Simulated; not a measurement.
# Si3HOF at 3 levels of theory: results, times and hardware

Si3HOF (SMILES F[Si]12O[Si]1=[SiH]2) has 6 atoms, and is taken here as neutral and with spin multiplicity 1. A run at the MP2/def2-TZVPP level (202 basis functions) needed 6.9 s, on 1 thread of an Intel Xeon 6975P-C (Granite Rapids). Every run below took under ten seconds.

Neighbour distances: Si–Si 2.25 to 2.52 Å, Si–F 1.62 Å, Si–O 1.68 to 1.75 Å, Si–H 1.51 Å. Single points, computed with an electronic-structure code. Each one ran with 1 thread of an Intel Xeon 6975P-C (Granite Rapids).

| Method | Basis | Energy (hartree) | Correlation energy (hartree) | HOMO–LUMO gap (eV) | Dipole (D) | Wall time | Notes |
| --- | --- | --- | --- | --- | --- | --- | --- |
| PBE0 | def2-TZVPD (218 functions) | −1043.77152 | – | 3.72 | 0.97 | 9.6 s | also forces |
| MP2 | def2-TZVPP (202 functions) | −1042.62874 | −0.80863 | – | – | 6.9 s | 17 frozen orbitals |
| CCSD(T) | def2-SVP (87 functions) | −1041.96003 | −0.68579 | – | – | 5.4 s | 17 frozen orbitals |

No ratio to PBE0/def2-TZVPD is drawn for MP2/def2-TZVPP or CCSD(T)/def2-SVP, since the runs differ in settings.

The MP2/def2-TZVPP run was launched with `dft run input.yaml --threads 1 --pin off --max-ram 2610MiB --events-out events.jsonl --progress --plain --runs-dir runs`.

Times are wall-clock times, each measured once on a host shared with other jobs, which makes it rough. The program was a development build of December 2026, and later builds may differ in speed. Unless noted, its times include a search for a lower state from other starts. Results belong to these settings; their convergence is not shown here.
